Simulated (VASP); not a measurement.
# Mg3Se2S at 2 levels of theory: results, times and hardware

The system is a crystal of composition Mg3Se2S. A run at the r²SCAN level (6 atoms, 8×8×8 k mesh) finished in 20 min in VASP, with 1 MPI rank on an Intel Xeon.

Cell: 6 atoms, space group I4/mmm, edges of 8.512 Å, angles of 154.1°, 154.1° and 36.9°, 19.55 Å³ per atom. Single points with forces and stress, run with VASP 6.6.1. Settings: plane waves to 520 eV with PAW (Mg, S, Se); no spin polarisation. Hardware for each run: 1 MPI rank on an Intel Xeon.
- PBE (10×10×10 mesh): 13 min; gap 2.07 eV, pressure 1.0 GPa, largest force 0.034 eV/Å
- r²SCAN (8×8×8 mesh): 20 min; gap 2.73 eV, pressure −0.4 GPa, largest force 0.004 eV/Å

No cost ratio is given, since the runs differ in settings. The time of r²SCAN includes a first step with PBE, which took 5.5 min.

Each step of the r²SCAN run was launched with `mpirun -np 1 vasp_std > vasp.out`.

Each time is the wall time of a single run on a shared host, where other jobs can slow it. Gaps are read on the k mesh, which can miss the band edges. The results hold for the settings shown, and need not be converged.
